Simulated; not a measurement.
# C5H15GeN: results and run times by method

C5H15GeN (SMILES C[N]([GeH3])C(C)(C)C) has 22 atoms, and is taken here as neutral and with spin multiplicity 3, which need not be its ground state. A run at the CAM-B3LYP/def2-TZVPP level (444 basis functions) needed 51 s, on one NVIDIA H100 GPU and 5 threads of an AMD EPYC 7R13 (Zen 3). Every run below took under five minutes.

Neighbour distances include: Ge–N 1.85 Å, C–N 1.45 to 1.47 Å, C–C 1.52 to 1.53 Å, Ge–H 1.54 to 1.55 Å. Single point with forces, computed with an electronic-structure code. Settings: def2-TZVPP (444 functions); unrestricted. CAM-B3LYP took 51 s on one NVIDIA H100 GPU and 5 threads of an AMD EPYC 7R13 (Zen 3). Result: energy −2331.17189 hartree, dipole 5.52 D.

Another geometry was used too. Neighbour distances include: Ge–N 1.86 Å, C–N 1.43 to 1.46 Å, C–C 1.46 to 1.63 Å, Ge–H 1.50 to 1.60 Å. The geometry need not be a minimum. Single point with forces, run with an electronic-structure code. Settings: def2-TZVPD (411 functions); unrestricted; density fitting. RPBE-D4 took 74 s on one NVIDIA H100 GPU and 5 threads of an AMD EPYC 7R13 (Zen 3). Result: energy −2331.17334 hartree, dipole 1.93 D.

The CAM-B3LYP/def2-TZVPP run was launched with `dft run in.yaml --threads 5 --pin off --events-out ev --progress --plain --max-ram 66560MiB --backend cuda --devices 0, --max-vram 37GiB`.

Times are wall-clock times, each measured once on a shared host, where other jobs can slow it. Other jobs may have used the GPU too. The times of the program are those of a development build of December 2026. Unless noted, its times include a search for a lower state from other starts. Results belong to these settings; their convergence is not shown here.
